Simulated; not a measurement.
# What PBEsol and HSE06 cost for Ca33F64

The system is a supercell of composition Ca33F64 with a charge of −1 per cell. A run at the HSE06 level (97 atoms, 1×1×1 shifted k mesh) finished in 1.9 min, on one NVIDIA GB300 GPU and 8 threads of an Arm Neoverse V2. Every run below took under five minutes.

Cell: 97 atoms, edges of 10.843 Å, angles of 90°, 13.14 Å³ per atom. Single point with forces, populations and analysis of states, run with an electronic-structure code. Settings: plane waves to 420 eV with PAW; a 1×1×1 shifted k mesh; spin-polarised; symmetry off. HSE06 took 1.9 min on one NVIDIA GB300 GPU and 8 threads of an Arm Neoverse V2. Result: gap 1.48 eV, largest force 0.341 eV/Å, net moment 3.00 μB.

Starting cell: 97 atoms, edges of 10.843 Å, angles of 90°, 13.14 Å³ per atom. Its atoms' positions may differ from those above. Relaxation of the atoms, run with an electronic-structure code. Further output: populations. Settings: plane waves to 420 eV with PAW; a 1×1×1 shifted k mesh; spin-polarised; symmetry off. PBEsol took 20 s on one NVIDIA GB300 GPU and 8 threads of an Arm Neoverse V2. Result: gap 0.74 eV, net moment 3.00 μB.

The HSE06 run was launched with `dft run in.yaml --threads 8 --pin off --max-ram 118750MiB --runs-dir r --events-out ev --progress --plain --backend cuda --devices 0,`.

Times are wall-clock times, each measured once on a shared host, where other jobs can slow it. Other jobs may have used the GPU too. The times of the program are those of a development build of December 2026. With spin, its times can include a search for a lower state. Gaps lie between the cell's highest filled and lowest empty level on the k mesh. The results hold for the settings shown, and need not be converged.
